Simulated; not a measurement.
# Timings for CH4AlClGa: HF and r²SCAN

CH4AlClGa has 8 atoms, and is taken here as neutral and with spin multiplicity 2. A run at the r²SCAN-D4/def2-SVP level (102 basis functions) finished in 1.2 s, on 2 threads of an AMD EPYC 9R45 (Zen 5). Every run below took under ten seconds.

Neighbour distances include: Ga–Cl 2.40 Å, Ga–C 2.27 Å, Al–Cl 2.18 Å, Al–C 2.06 Å. Single points, run with an electronic-structure code. Settings: unrestricted. Hardware for each run: 2 threads of an AMD EPYC 9R45 (Zen 5).

| Method | Basis | Energy (hartree) | Wall time | Notes |
| --- | --- | --- | --- | --- |
| r²SCAN-D4 | def2-SVP (102 functions) | −2667.43278 | 1.2 s | no search from other starts |
| HF | STO-3G (45 functions) | −2634.35729 | 2.3 s |  |

No cost ratio is given, since the runs differ in settings. ⟨S²⟩ of the unrestricted determinant reaches 1.00, against 0.75 for a pure spin state.

The r²SCAN-D4/def2-SVP run was launched with `dft run input.yaml --threads 2 --pin off --max-ram 4350MiB --events-out events.jsonl --progress --plain --runs-dir runs`.

Each time is the wall time of a single run on a host shared with other jobs, which makes it rough. The times of the program are those of a development build of December 2026. Unless noted, its times include a search for a lower state from other starts. The results hold for the settings shown, and need not be converged.
